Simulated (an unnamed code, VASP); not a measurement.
# How long does r²SCAN take for LiCl?

The system is a crystal of composition LiCl. A relaxation of cell and atoms at the r²SCAN+rVV10 level (4 atoms, 10×10×10 k mesh) took 49 s in the unnamed code, on 2 threads of an AMD EPYC 7R13 (Zen 3).

Starting cell: 4 atoms, space group I4/mmm, edges of 7.805 Å, angles of 154.3°, 154.3° and 36.7°, 22.37 Å³ per atom. Relaxation of cell and atoms, computed with the unnamed code. Settings: plane waves to 500 eV with PAW; a 10×10×10 k mesh; no spin polarisation. r²SCAN+rVV10 took 49 s on 2 threads of an AMD EPYC 7R13 (Zen 3). Result: relaxed volume 19.91 Å³/atom, gap 6.23 eV.

The cell is the same as at the start above. Single point with forces and stress, computed with VASP 6.6.1. Settings: plane waves to 520 eV with PAW (Cl, Li_sv); an 8×8×8 k mesh; no spin polarisation; PBEsol. Result: gap 5.63 eV.

The r²SCAN+rVV10 run was launched with `dft run input.yaml --threads 2 --pin off --max-ram 20275MiB --backend cpu --events-out ev --progress --plain --runs-dir out`.

Each time is the wall time of a single run on a shared host, where other jobs can slow it. The unnamed code was a development build of December 2026, and later builds may differ in speed. Gaps are read on the k mesh, which can miss the band edges. The results hold for the settings shown, and need not be converged.
